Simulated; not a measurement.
# How long does r²SCAN take for C2HLiS?

C2HLiS has 5 atoms, and is taken here as neutral and with spin multiplicity 3, which need not be its ground state. A run at the r²SCAN-D4/def2-SVP level (60 basis functions) took 1.7 s, on 2 threads of an Arm Neoverse V2. Every run below took under ten seconds.

Neighbour distances include: C–S 1.75 Å, Li–S 2.49 Å, C–C 1.33 Å, Li–C 1.93 to 2.51 Å. Single points, computed with an electronic-structure code. Settings: unrestricted. Each run used 2 threads of an Arm Neoverse V2.
- r²SCAN-D4 (def2-SVP, 60 functions; no search from other starts): 1.7 s; energy −482.14896 hartree
- HF (STO-3G, 25 functions): 0.18 s; energy −475.82725 hartree

No cost ratio is given, since the runs differ in settings. ⟨S²⟩ of the unrestricted determinant reaches 2.26, against 2.00 for a pure spin state.

The r²SCAN-D4/def2-SVP run was launched with `dft run input.yaml --threads 2 --pin off --max-ram 4350MiB --events-out events.jsonl --progress --plain --runs-dir runs`.

Times are wall-clock times, each measured once on a shared host, where other jobs can slow it. The program was a development build of December 2026, and later builds may differ in speed. Unless noted, its times include a search for a lower state from other starts. Results belong to these settings; their convergence is not shown here.
